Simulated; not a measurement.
# C5H7NSSi at 2 levels of theory: results, times and hardware

C5H7NSSi (SMILES C=C[SiH2]c1cnsc1) has 15 atoms, and is taken here as neutral and with spin multiplicity 1. A run at the r²SCAN-D4/def2-SVP level (155 basis functions) took 2.4 s, on 4 threads of an Arm Neoverse V1.

Neighbour distances include: N–S 1.63 Å, C–S 1.71 Å, Si–C 1.88 Å, C–N 1.30 Å. Single points, computed with an electronic-structure code. Hardware for each run: 4 threads of an Arm Neoverse V1.

| Method | Basis | Energy (hartree) | Wall time | Notes |
| --- | --- | --- | --- | --- |
| r²SCAN-D4 | def2-SVP (155 functions) | −936.54338 | 2.4 s | no search from other starts |
| HF | STO-3G (55 functions) | −923.57039 | 0.24 s |  |

No cost ratio is given, since the runs differ in settings.

The r²SCAN-D4/def2-SVP run was launched with `dft run input.yaml --threads 4 --pin off --max-ram 7830MiB --events-out events.jsonl --progress --plain --runs-dir runs`.

Each time is the wall time of a single run on a shared host, where other jobs can slow it. The times of the program are those of a development build of December 2026. Unless noted, its times include a search for a lower state from other starts. Results belong to these settings; their convergence is not shown here.
